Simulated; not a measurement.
# Timings for AlH2SCl3: PBE, PBE0 and more

AlH2SCl3 has 7 atoms, and is taken here with a charge of +1 and with spin multiplicity 2. A run at the PBE0-D4/def2-TZVP level (197 basis functions) took 5.5 s, on 4 threads of an AMD EPYC 9R45 (Zen 5), building on an earlier run. Every run below took under ten seconds.

Neighbour distances: Al–Cl 2.10 to 2.11 Å, Al–S 2.49 Å, S–H 1.35 Å. Single points, computed with an electronic-structure code. Settings: def2-TZVP (197 functions); unrestricted; no search from other starts; started from an earlier run. Each run used 4 threads of an AMD EPYC 9R45 (Zen 5).

| Method | Energy (hartree) | Wall time |
| --- | --- | --- |
| PBE-D4 | −2021.48431 | 1.9 s |
| r²SCAN-D4 | −2022.20540 | 7.0 s |
| PBE0-D4 | −2021.63321 | 5.5 s |

No ratio to PBE-D4 is drawn for r²SCAN-D4 or PBE0-D4, because of a start from an earlier run.

The PBE0-D4 run was launched with `dft run in.yaml --threads 4 --pin off --events-out ev --progress --plain --max-ram 3916MiB`.

Times are wall-clock times, each measured once on a host shared with other jobs, which makes it rough. The program was a development build of December 2026, and later builds may differ in speed. The results hold for the settings shown, and need not be converged.
